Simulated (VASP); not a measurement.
# The cost of calculations on Co4Si8F

The system is a supercell of composition Co4Si8F. A run at the r²SCAN level (13 atoms, 3×3×3 k mesh) needed 7.8 min in VASP, with 1 MPI rank on an AMD EPYC (Zen 5).

Cell: 13 atoms, edges of 5.360 Å, angles of 90°, 11.85 Å³ per atom. Single points with forces and stress, computed with VASP 6.6.1. Settings: no spin polarisation. Hardware for each run: 1 MPI rank on an AMD EPYC (Zen 5).

| Method | Basis | k mesh | Gap (eV) | Pressure (GPa) | Largest force (eV/Å) | Wall time | Notes |
| --- | --- | --- | --- | --- | --- | --- | --- |
| PBE | PAW (Co, F, Si), 520 eV | 6×6×6 | none | 8.9 | 0.057 | 14 min |  |
| r²SCAN | PAW (Co, F, Si), 580 eV | 3×3×3 | none | 4.2 | 0.050 | 7.8 min | also fields on a grid |

No cost ratio is given, since the runs differ in settings. The time of r²SCAN includes a first step with PBE, which took 2.2 min.

Each step of the r²SCAN run was launched with `mpirun -np 1 vasp_std > vasp.out`.

Times are wall-clock times, each measured once on a host shared with other jobs, which makes it rough. Results belong to these settings; their convergence is not shown here.
